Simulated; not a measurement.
# The cost of calculations on Si47C47N

The system is a supercell of composition Si47C47N with a charge of +1 per cell. A run at the HSE06 level (95 atoms, 1×1×1 shifted k mesh) took 14 s, on one NVIDIA H100 GPU and 4 threads of an AMD EPYC 7R13 (Zen 3), building on an earlier run. Every run below took under a minute.

Cell: 95 atoms, edges of 10.718, 10.718 and 10.129 Å, angles of 90°, 90° and 120°, 10.61 Å³ per atom. Single points with forces, run with an electronic-structure code. Settings: no spin polarisation. Hardware for each run: one NVIDIA H100 GPU and 4 threads of an AMD EPYC 7R13 (Zen 3).

| Method | Basis | k mesh | Gap (eV) | Largest force (eV/Å) | Wall time | Notes |
| --- | --- | --- | --- | --- | --- | --- |
| PBE | PAW (an earlier set), 420 eV | 2×2×2 shifted | 0.39 | 0.065 | 5.5 s | started from an earlier run; also populations and analysis of states |
| r²SCAN | PAW (an earlier set), 500 eV | 1×1×1 shifted | 0.58 | 0.192 | 3.2 s |  |
| HSE06 | PAW (an earlier set), 420 eV | 1×1×1 shifted | 1.03 | 0.302 | 14 s | started from an earlier run; also populations and analysis of states |

No ratio to PBE is drawn for r²SCAN or HSE06, since the runs differ in settings. At one k point in this cell, the results of HSE06 may be off.

Each time is the wall time of a single run on a shared host, where other jobs can slow it. Other jobs may have used the GPU too. The program was a development build of December 2026, and later builds may differ in speed. Gaps lie between the cell's highest filled and lowest empty level on the k mesh. Results belong to these settings; their convergence is not shown here.
